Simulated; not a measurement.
# What r²SCAN and HSE06 cost for LiZn8Ga16O32

The system is a supercell of composition LiZn8Ga16O32 with a charge of +1 per cell. A run at the HSE06 level (57 atoms, 1×1×1 shifted k mesh) finished in 12 s, on one NVIDIA GB200 GPU and 8 threads of an Arm Neoverse V2. Every run below took under a minute.

Cell: 57 atoms, edges of 8.340 Å, angles of 90°, 10.18 Å³ per atom. Single points with forces, populations and analysis of states, run with an electronic-structure code. Settings: a 1×1×1 shifted k mesh; no spin polarisation; symmetry off. Each one ran with one NVIDIA GB200 GPU and 8 threads of an Arm Neoverse V2.
- r²SCAN (plane waves to 500 eV with PAW): 3.4 s; gap 4.37 eV, largest force 0.151 eV/Å
- HSE06 (plane waves to 420 eV with PAW): 12 s; gap 5.55 eV, largest force 0.277 eV/Å

No ratio is drawn from the two times, since the runs differ in settings.

The HSE06 run was launched with `dft run in.yaml --threads 8 --pin off --max-ram 118750MiB --runs-dir r --events-out ev --progress --plain --backend cuda --devices 0, --max-vram 170GiB`.

Each time is the wall time of a single run on a host shared with other jobs, which makes it rough. Other jobs may have used the GPU too. The program was a development build of December 2026, and later builds may differ in speed. Gaps lie between the cell's highest filled and lowest empty level on the k mesh. The 1×1×1 mesh is coarse, and a denser one would cost more. Results belong to these settings; their convergence is not shown here.
